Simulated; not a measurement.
# BSi2H3 at 3 levels of theory: results, times and hardware

BSi2H3 (SMILES B1[SiH]=[SiH]1) has 6 atoms, and is taken here as neutral and with spin multiplicity 1. A run at the CCSD(T)/def2-TZVPP level (157 basis functions) needed 44 s, on 1 thread of an Intel Xeon at 2.5 GHz (Skylake/Cascade Lake). Every run below took under a minute.

Neighbour distances: Si–Si 2.13 Å, B–Si 1.93 Å, Si–H 1.50 Å, B–H 1.20 Å. Single points, run with an electronic-structure code. Each one ran with 1 thread of an Intel Xeon at 2.5 GHz (Skylake/Cascade Lake).
- PBE0 (def2-TZVPD, 150 functions; also forces): 11 s; energy −605.28078 hartree, HOMO–LUMO gap 5.15 eV, dipole 1.24 D
- CCSD(T) (def2-TZVPP, 157 functions; 11 frozen orbitals): 44 s; energy −604.59085 hartree, correlation energy −0.38782 hartree

No cost ratio is given, since the runs differ in settings.

Another geometry was used too. Neighbour distances: Si–Si 2.24 Å, B–Si 1.90 Å, Si–H 1.49 Å, B–H 1.17 Å. Single point, run with an electronic-structure code. Settings: def2-SVP (65 functions); no search from other starts. r²SCAN-D4 took 5.5 s on 1 thread of an Intel Xeon at 2.5 GHz (Skylake/Cascade Lake). Result: energy −605.26151 hartree.

A busy host probably lengthened the run of r²SCAN-D4.

The CCSD(T)/def2-TZVPP run was launched with `dft run input.yaml --threads 1 --pin off --max-ram 2610MiB --events-out events.jsonl --progress --plain --runs-dir runs`.

Times are wall-clock times, each measured once on a shared host, where other jobs can slow it. The program was a development build of December 2026, and later builds may differ in speed. Unless noted, its times include a search for a lower state from other starts. The results hold for the settings shown, and need not be converged.
